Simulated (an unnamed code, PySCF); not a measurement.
# What KT3 and PBE0 cost for C4H7BF2O2

C4H7BF2O2 (SMILES FB(F)C1CCOCO1) has 16 atoms, and is taken here as neutral and with spin multiplicity 1. An NMR calculation at the PBE0/pcSseg-1 level (188 basis functions) needed 27 s in PySCF, on 1 thread of an Arm Neoverse V1.

Neighbour distances include: B–F 1.31 to 1.32 Å, C–O 1.39 to 1.42 Å, C–C 1.53 to 1.55 Å, B–C 1.60 Å. NMR calculations with field gradients, run with PySCF 2.14.0 (with in-house routines). Settings: pcSseg-1 (188 functions); density fitting. Each run used 1 thread of an Arm Neoverse V1.

| Method | Mean C shielding (ppm) | Mean H shielding (ppm) | HOMO–LUMO gap (eV) | Wall time | Notes |
| --- | --- | --- | --- | --- | --- |
| KT3 | 117.2 | 27.92 | 5.51 | 24 s | continuum solvent, dimethylsulfoxide |
| B97-2 | 119.3 | 28.27 | 7.66 | 20 s |  |
| PBE0 | 119.4 | 28.16 | 7.94 | 27 s |  |

No ratio to KT3 is drawn for B97-2 or PBE0, since the runs differ in settings.

Another geometry was used too. Neighbour distances include: C–O 1.40 to 1.42 Å, B–F 1.31 to 1.32 Å, C–C 1.54 to 1.55 Å, B–C 1.59 Å. Single point, run with the unnamed code. Settings: def2-SVP (161 functions); no search from other starts. r²SCAN-D4 result: energy −531.05370 hartree.

The r²SCAN-D4/def2-SVP run was launched with `dft run input.yaml --threads 4 --pin off --max-ram 7830MiB --events-out events.jsonl --progress --plain --runs-dir runs`.

Each time is the wall time of a single run on a shared host, where other jobs can slow it. Results belong to these settings; their convergence is not shown here.
